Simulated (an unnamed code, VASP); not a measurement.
PtCu3: results and run times by method

The system is a crystal of composition PtCu3.

Starting cell: 4 atoms, space group Pm-3m, edges of 3.710 Å, angles of 90°, 12.77 Å³ per atom. Relaxations of cell and atoms, run with VASP 6.6.1. Settings: plane waves to 600 eV with PAW (Cu, Pt); no spin polarisation.

Method  k mesh    Relaxed volume (Å³/atom)  Gap (eV)  Wall time  Hardware
PBE     10×10×10  12.97                     none      1.9 min    1 MPI rank, Intel Xeon Platinum 8488C (Sapphire Rapids)
PBEsol  10×10×10  12.36                     none      2.0 min    1 MPI rank, Intel Xeon Platinum 8488C (Sapphire Rapids)
r²SCAN  9×9×9     12.56                     none      4.8 min    1 MPI rank, Intel Xeon 6975P-C (Granite Rapids)
r²SCAN  12×12×12  12.54                     none      15 min     1 MPI rank, Intel Xeon

No ratio to PBE is drawn for r²SCAN (9×9×9 mesh) or r²SCAN (12×12×12 mesh), since the runs differ in hardware and settings. The times of r²SCAN (9×9×9 mesh) and r²SCAN (12×12×12 mesh) include a first step with PBE, which took 24 s and 73 s.

Another cell: 4 atoms, space group Pm-3m, edges of 3.727 Å, angles of 90°, 12.94 Å³ per atom. Single points with forces, stress, bands on a path and populations, run with the unnamed code. Settings: no spin polarisation.

Method  Basis              k mesh    Gap (eV)  Pressure (GPa)  Notes
PBE     all-electron LAPW  10×10×10  none      12.2
HSE06   PAW, 420 eV        8×8×8     none      −1.9            also DOS and fields on a grid

The HSE06 run was launched with:
    dft run input.yaml --threads 2 --pin off --max-ram 5120MiB --backend cpu --events-out ev --progress --plain --runs-dir out

Each time is the wall time of a single run on a host shared with other jobs, which makes it rough. The unnamed code was a development build of December 2026. Results belong to these settings; their convergence is not shown here.
